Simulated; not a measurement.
# CH2FGeSi at 2 levels of theory: results, times and hardware

CH2FGeSi (SMILES C=[Si]=[Ge+][F]) has 6 atoms, and is taken here with a charge of +1 and with spin multiplicity 3, which need not be its ground state. A run at the r²SCAN-D4/def2-SVP level (88 basis functions) finished in 6.0 s, on 2 threads of an Intel Xeon at 2.5 GHz (Skylake/Cascade Lake).

Neighbour distances: Ge–Si 2.64 Å, Ge–F 1.78 Å, Si–C 1.86 Å, C–H 1.09 Å. Single points, run with an electronic-structure code. Settings: unrestricted. Each run used 2 threads of an Intel Xeon at 2.5 GHz (Skylake/Cascade Lake).

| Method | Basis | Energy (hartree) | Wall time | Notes |
| --- | --- | --- | --- | --- |
| r²SCAN-D4 | def2-SVP (88 functions) | −2504.72532 | 6.0 s | no search from other starts |
| HF | STO-3G (39 functions) | −2473.68644 | 6.0 s |  |

No cost ratio is given, since the runs differ in settings.

The r²SCAN-D4/def2-SVP run was launched with `dft run input.yaml --threads 2 --pin off --max-ram 4350MiB --events-out events.jsonl --progress --plain --runs-dir runs`.

Times are wall-clock times, each measured once on a shared host, where other jobs can slow it. The program was a development build of December 2026, and later builds may differ in speed. Unless noted, its times include a search for a lower state from other starts. Results belong to these settings; their convergence is not shown here.
